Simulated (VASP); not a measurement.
# The cost of calculations on AcAl

The system is a periodic cell of composition AcAl. A run at the HSE06 level (2 atoms, 6×6×6 k mesh) finished in 32 min in VASP, with 1 MPI rank on an AMD EPYC (Zen 5).

Cell: 2 atoms, edges of 3.949, 3.949 and 3.983 Å, angles of 90°, 31.05 Å³ per atom. Single points with forces and stress, run with VASP 6.6.1. Settings: no spin polarisation.
- PBE (plane waves to 500 eV with PAW (Ac, Al); 8×8×10 mesh; also fields on a grid): 31 s with 1 MPI rank on an Intel Xeon; no gap, pressure 0.0 GPa
- r²SCAN (plane waves to 800 eV with PAW (Ac, Al); 8×8×10 mesh; also fields on a grid): 3.2 min with 1 MPI rank on an AMD EPYC (Zen 5); no gap, pressure 0.3 GPa
- HSE06 (plane waves to 400 eV with PAW (Ac, Al); 6×6×6 mesh): 32 min with 1 MPI rank on an AMD EPYC (Zen 5); no gap, pressure 0.1 GPa

No ratio to PBE is drawn for r²SCAN or HSE06, since the runs differ in hardware and settings. The times of r²SCAN and HSE06 include a first step with PBE, which took 37 s and 11 s.

Each step of the HSE06 run was launched with `mpirun -np 1 vasp_std > vasp.out`.

Each time is the wall time of a single run on a shared host, where other jobs can slow it. Results belong to these settings; their convergence is not shown here.
